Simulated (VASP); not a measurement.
# MgSe at 2 levels of theory: results, times and hardware

The system is a periodic cell of composition MgSe. A run at the r²SCAN level (6 atoms, 6×6×4 k mesh) finished in 9.1 min in VASP, with 1 MPI rank on an Intel Xeon Platinum 8175M (Skylake). Every run below took under ten minutes.

Cell: 6 atoms, edges of 4.221, 4.221 and 10.418 Å, angles of 90°, 90° and 120°, 26.79 Å³ per atom. Single point with forces and stress, run with VASP 6.6.1. Settings: plane waves to 520 eV with PAW (Mg, Se); an 8×8×4 k mesh; no spin polarisation. PBE took 64 s with 1 MPI rank on an Intel Xeon 6975P-C (Granite Rapids). Result: gap 2.54 eV, pressure 0.2 GPa.

A busy host probably lengthened the run of PBE.

Another cell: 6 atoms, space group R3m, edges of 4.313, 4.313 and 10.099 Å, angles of 90°, 90° and 120°, 27.12 Å³ per atom. Single point with forces and stress, run with VASP 6.6.1. Settings: plane waves to 520 eV with PAW (Mg, Se); a 6×6×4 k mesh; no spin polarisation. r²SCAN took 9.1 min with 1 MPI rank on an Intel Xeon Platinum 8175M (Skylake). Result: gap 2.98 eV, pressure −1.7 GPa.

The time of r²SCAN includes a first step with PBE, which took 74 s.

Each step of the r²SCAN run was launched with `mpirun -np 1 vasp_std > vasp.out`.

Each time is the wall time of a single run on a shared host, where other jobs can slow it. Gaps are read on the k mesh, which can miss the band edges. Results belong to these settings; their convergence is not shown here.
